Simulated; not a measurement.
# How long does r²SCAN take for CeAlGe?

The system is a crystal of composition CeAlGe. A run at the r²SCAN level (6 atoms, 10×10×10 k mesh) needed 84 s, on 4 threads of an Arm Neoverse V2. Every run below took under five minutes.

Cell: 6 atoms, space group I4_1md, edges of 8.036 Å, angles of 149.3°, 149.3° and 43.9°, 22.42 Å³ per atom. Single point with forces and stress, run with an electronic-structure code. Settings: plane waves to 420 eV with PAW; a 10×10×10 k mesh; no spin polarisation. PBE took 16 s on 4 threads of an Arm Neoverse V2. Result: no gap, pressure −0.6 GPa, largest force 0.015 eV/Å.

Another cell: 6 atoms, space group I4_1md, edges of 8.017 Å, angles of 149.1°, 149.1° and 44.3°, 22.62 Å³ per atom. Single point with forces and stress, run with an electronic-structure code. Settings: plane waves to 500 eV with PAW; a 10×10×10 k mesh; no spin polarisation. r²SCAN took 84 s on 4 threads of an Arm Neoverse V2. Result: no gap, pressure −2.3 GPa, largest force 0.064 eV/Å.

The r²SCAN run was launched with `dft run input.yaml --threads 4 --pin off --max-ram 7168MiB --backend cpu --events-out ev --progress --plain --runs-dir out`.

Each time is the wall time of a single run on a shared host, where other jobs can slow it. The times of the program are those of a development build of December 2026. The results hold for the settings shown, and need not be converged.
